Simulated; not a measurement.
# Timings for Cu2Cl2: PBE, PBE0 and more

Cu2Cl2 has 4 atoms, and is taken here as neutral and with spin multiplicity 1. A run at the PBE0-D4/def2-TZVPD level (188 basis functions) took 6.5 s, on 4 threads of an Intel Xeon at 2.5 GHz. Every run below took under ten seconds.

Neighbour distances: Cu–Cu 2.44 Å, Cu–Cl 2.15 to 2.28 Å. Single points, run with an electronic-structure code. Settings: def2-TZVPD (188 functions); no search from other starts. Each one ran with 4 threads of an Intel Xeon at 2.5 GHz.

| Method | Energy (hartree) | HOMO–LUMO gap (eV) | Wall time | Notes |
| --- | --- | --- | --- | --- |
| PBE-D4 | −4200.75073 | 1.24 | 3.3 s | started from an earlier run |
| r²SCAN-D4 | −4201.51949 | 1.61 | 7.0 s | started from an earlier run |
| PBE0-D4 | −4200.81109 | 3.36 | 6.5 s |  |

No ratio to PBE-D4 is drawn for r²SCAN-D4 or PBE0-D4, because of different settings or a start from an earlier run.

The PBE0-D4 run was launched with `dft run in.yaml --threads 4 --pin off --events-out ev --progress --plain --max-ram 4787MiB`.

Each time is the wall time of a single run on a host shared with other jobs, which makes it rough. The times of the program are those of a development build of December 2026. The results hold for the settings shown, and need not be converged.
